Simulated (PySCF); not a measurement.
Timings for C5H5N: ωB97X and PBE0

C5H5N (SMILES CC#CC1C=N1) has 11 atoms, and is taken here as neutral and with spin multiplicity 1. An NMR calculation at the PBE0/pcSseg-1 level (127 basis functions) finished in 7.0 s in PySCF, on 1 thread of an Intel Xeon 6975P-C (Granite Rapids). Every run below took under ten seconds.

Neighbour distances: C–N 1.25 to 1.51 Å, C–C 1.20 to 1.46 Å, C–H 1.06 to 1.09 Å. NMR calculations with field gradients, computed with PySCF 2.14.0 (with in-house routines). Settings: density fitting. Hardware for each run: 1 thread of an Intel Xeon 6975P-C (Granite Rapids).

Method  Basis                     Mean C shielding (ppm)  Mean H shielding (ppm)  HOMO–LUMO gap (eV)  Wall time
PBE0    pcSseg-1 (127 functions)  114.7                   28.10                   6.18                7.0 s
ωB97X   6-311G** (138 functions)  121.9                   28.72                   10.88               9.4 s

No cost ratio is given, since the runs differ in settings.

Each time is the wall time of a single run on a host shared with other jobs, which makes it rough. Results belong to these settings; their convergence is not shown here.
